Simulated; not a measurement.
# HgIBr: results and run times by method

The system is a crystal of composition HgIBr. A relaxation of cell and atoms at the r²SCAN+rVV10 level (6 atoms, 6×6×2 k mesh) needed 2.5 min, on 2 threads of an Intel Xeon at 2.5 GHz (Skylake/Cascade Lake).

Starting cell: 6 atoms, space group P4/nmm, edges of 4.320, 4.320 and 9.801 Å, angles of 90°, 30.48 Å³ per atom. Relaxation of cell and atoms, computed with an electronic-structure code. Settings: plane waves to 500 eV with PAW; a 6×6×2 k mesh; no spin polarisation. r²SCAN+rVV10 took 2.5 min on 2 threads of an Intel Xeon at 2.5 GHz (Skylake/Cascade Lake). Result: relaxed volume 31.69 Å³/atom, no gap.

Starting cell: 6 atoms, space group P4/nmm, edges of 5.123, 5.123 and 9.043 Å, angles of 90°, 39.55 Å³ per atom. Relaxation of cell and atoms, computed with an electronic-structure code. Further output: fields on a grid. Settings: plane waves to 420 eV with PAW; a 4×4×2 k mesh; no spin polarisation. PBEsol took 4.7 min on 2 threads of an Intel Xeon at 2.5 GHz (Skylake/Cascade Lake). Result: relaxed volume 32.06 Å³/atom, no gap.

The r²SCAN+rVV10 run was launched with `dft run input.yaml --threads 2 --pin off --max-ram 2211MiB --backend cpu --events-out ev --progress --plain --runs-dir out`.

Each time is the wall time of a single run on a shared host, where other jobs can slow it. The times of the program are those of a development build of December 2026. The results hold for the settings shown, and need not be converged.
